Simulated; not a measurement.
# C5H3F3O: results and run times by method

C5H3F3O (SMILES C#CC(C=O)C(F)(F)F) has 12 atoms, and is taken here as neutral and with spin multiplicity 1. A run at the CCSD(T)/def2-SVP level (141 basis functions) took 23 s, on 2 threads of an Intel Xeon 6975P-C (Granite Rapids).

Neighbour distances: C–F 1.34 Å, C–O 1.20 Å, C–C 1.21 to 1.55 Å, C–H 1.07 to 1.12 Å. Single points, computed with an electronic-structure code. Hardware for each run: 2 threads of an Intel Xeon 6975P-C (Granite Rapids).

| Method | Basis | Energy (hartree) | Correlation energy (hartree) | Wall time | Notes |
| --- | --- | --- | --- | --- | --- |
| MP2 | def2-TZVPP (321 functions) | −566.17343 | −1.74104 | 9.6 s | 9 frozen orbitals |
| CCSD(T) | def2-SVP (141 functions) | −565.19702 | −1.44571 | 23 s | 9 frozen orbitals |

No ratio is drawn from the two times, since the runs differ in settings.

Another geometry was used too. Neighbour distances: C–F 1.34 Å, C–O 1.19 Å, C–C 1.20 to 1.53 Å, C–H 1.05 to 1.11 Å. Single point, run with an electronic-structure code. Settings: def2-SVP (141 functions); no search from other starts. r²SCAN-D4 took 1.4 s on 2 threads of an Intel Xeon 6975P-C (Granite Rapids). Result: energy −566.30505 hartree, HOMO–LUMO gap 4.48 eV.

The CCSD(T)/def2-SVP run was launched with `dft run input.yaml --threads 2 --pin off --max-ram 5220MiB --events-out events.jsonl --progress --plain --runs-dir runs`.

Each time is the wall time of a single run on a host shared with other jobs, which makes it rough. The times of the program are those of a development build of December 2026. Unless noted, its times include a search for a lower state from other starts. Results belong to these settings; their convergence is not shown here.
